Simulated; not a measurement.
# The cost of calculations on SiAsH3

SiAsH3 has 5 atoms, and is taken here as neutral and with spin multiplicity 1. A run at the CCSDT(Q)/cc-pVDZ level (60 basis functions) needed 8.5 s, on 1 thread of an Arm Neoverse V2.

Neighbour distances: Si–As 2.17 Å, As–H 1.53 Å, Si–H 1.48 Å. Single points, run with an electronic-structure code. Settings: cc-pVDZ (60 functions). Each run used 1 thread of an Arm Neoverse V2.

| Method | Energy (hartree) | Correlation energy (hartree) | Wall time | Notes |
| --- | --- | --- | --- | --- |
| PBE | −2526.61739 | – | 1.8 s | unrestricted |
| r²SCAN | −2527.06814 | – | 4.3 s | unrestricted |
| HF | −2524.81417 | – | 1.7 s | unrestricted |
| B3LYP | −2527.17169 | – | 2.6 s | unrestricted |
| PBE0 | −2526.71119 | – | 2.7 s | unrestricted |
| ωB97M-V | −2526.94819 | – | 13 s | unrestricted |
| B2PLYP | −2526.55315 | – | 4.1 s | 19 frozen orbitals; unrestricted |
| RPA@PBE | −2525.17802 | −0.39394 | 2.4 s | 19 frozen orbitals; unrestricted |
| CCSD(T) | −2525.06493 | −0.25308 | 1.1 s | 19 frozen orbitals |
| CCSDT(Q) | −2525.06683 | −0.25497 | 8.5 s | 19 frozen orbitals |

On like hardware and at like settings, CCSDT(Q) took about 8.1 times as long as CCSD(T). ⟨S²⟩ of the unrestricted determinant reaches 0.33, against 0.00 for a pure spin state. CCSDT(Q) lies 1.90 millihartree below CCSD(T).

Another geometry was used too. Neighbour distances: Si–As 2.36 Å, As–H 1.53 Å, Si–H 1.49 Å. Single points, computed with an electronic-structure code. Settings: cc-pVDZ (60 functions); unrestricted. Hardware for each run: 1 thread of an Arm Neoverse V2.

| Method | Energy (hartree) | Correlation energy (hartree) | Wall time | Notes |
| --- | --- | --- | --- | --- |
| PBE | −2526.57305 | – | 9.5 s |  |
| MP2 | −2524.97514 | −0.17364 | 3.0 s | 19 frozen orbitals; no search from other starts; also forces |

No cost ratio is given, since the runs differ in settings. ⟨S²⟩ of the unrestricted determinant reaches 1.02, against 0.00 for a pure spin state.

The CCSDT(Q) run was launched with `dft run in.yaml --threads 1 --pin off --events-out ev --progress --plain --max-ram 2393MiB`.

Times are wall-clock times, each measured once on a host shared with other jobs, which makes it rough. The program was a development build of December 2026, and later builds may differ in speed. Unless noted, its times include a search for a lower state from other starts. The results hold for the settings shown, and need not be converged.
